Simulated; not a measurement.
# C3H5Cl3N2: results and run times by method

C3H5Cl3N2 (SMILES N=C(CN)C(Cl)(Cl)Cl) has 13 atoms, and is taken here as neutral and with spin multiplicity 1. A run at the CCSD(T)/def2-SVP level (149 basis functions) needed 2.1 min, on 2 threads of an Intel Xeon at 2.5 GHz (Skylake/Cascade Lake).

Neighbour distances include: C–Cl 1.77 to 1.81 Å, C–N 1.26 to 1.45 Å, C–C 1.53 to 1.54 Å, N–H 1.02 to 1.03 Å. Single points, run with an electronic-structure code. Hardware for each run: 2 threads of an Intel Xeon at 2.5 GHz (Skylake/Cascade Lake).
- MP2 (def2-TZVPP, 351 functions; 20 frozen orbitals): 69 s; energy −1605.47019 hartree, correlation energy −1.48551 hartree
- CCSD(T) (def2-SVP, 149 functions; 20 frozen orbitals): 2.1 min; energy −1604.50864 hartree, correlation energy −1.25826 hartree

No ratio is drawn from the two times, since the runs differ in settings.

Another geometry was used too. Neighbour distances include: C–Cl 1.76 to 1.79 Å, C–N 1.25 to 1.45 Å, C–C 1.51 Å, N–H 1.01 to 1.02 Å. Single point, run with an electronic-structure code. Settings: def2-SVP (149 functions); no search from other starts. r²SCAN-D4 took 6.3 s on 2 threads of an Intel Xeon at 2.5 GHz (Skylake/Cascade Lake). Result: energy −1606.58260 hartree, HOMO–LUMO gap 4.46 eV.

The CCSD(T)/def2-SVP run was launched with `dft run input.yaml --threads 2 --pin off --max-ram 5220MiB --events-out events.jsonl --progress --plain --runs-dir runs`.

Each time is the wall time of a single run on a shared host, where other jobs can slow it. The times of the program are those of a development build of December 2026. Unless noted, its times include a search for a lower state from other starts. Results belong to these settings; their convergence is not shown here.
